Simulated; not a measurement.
# How long does CCSD(T) take for CH2BFS?

CH2BFS has 6 atoms, and is taken here with a charge of +1 and with spin multiplicity 2. A run at the CCSD(T)/def2-TZVPP level (163 basis functions) finished in 2.6 min, on 2 threads of an Arm Neoverse V1. Every run below took under five minutes.

Neighbour distances include: C–S 1.84 Å, B–S 1.74 Å, C–F 1.36 Å, B–C 1.53 Å. Single points, computed with an electronic-structure code. Settings: unrestricted. Each run used 2 threads of an Arm Neoverse V1.

| Method | Basis | Energy (hartree) | Correlation energy (hartree) | Wall time | Notes |
| --- | --- | --- | --- | --- | --- |
| PBE-D4 | def2-TZVPP (163 functions) | −561.52029 | – | 5.5 s |  |
| r²SCAN-D4 | def2-TZVPP (163 functions) | −561.75949 | – | 14 s |  |
| B3LYP-D4 | def2-TZVPP (163 functions) | −561.88736 | – | 12 s |  |
| PBE0-D4 | def2-TZVPP (163 functions) | −561.54788 | – | 11 s |  |
| ωB97M-V | def2-TZVPP (163 functions) | −561.78541 | – | 38 s |  |
| B2PLYP | def2-TZVPP (163 functions) | −561.61099 | – | 14 s | 8 frozen orbitals |
| MP2 | def2-QZVPP (301 functions) | −561.07946 | −0.67949 | 45 s | 8 frozen orbitals |
| CCSD(T) | def2-TZVPP (163 functions) | −561.07208 | −0.69029 | 2.6 min | 8 frozen orbitals |

No ratio to PBE-D4/def2-TZVPP is drawn for the higher levels, because of different settings or searches for a lower state. The T1 diagnostic reaches 0.068, so coupled cluster is less dependable here than usual.

The CCSD(T)/def2-TZVPP run was launched with `dft run in.yaml --threads 2 --pin off --events-out ev --progress --plain --max-ram 4352MiB`.

Each time is the wall time of a single run on a host shared with other jobs, which makes it rough. The times of the program are those of a development build of December 2026. Unless noted, its times include a search for a lower state from other starts. The results hold for the settings shown, and need not be converged.
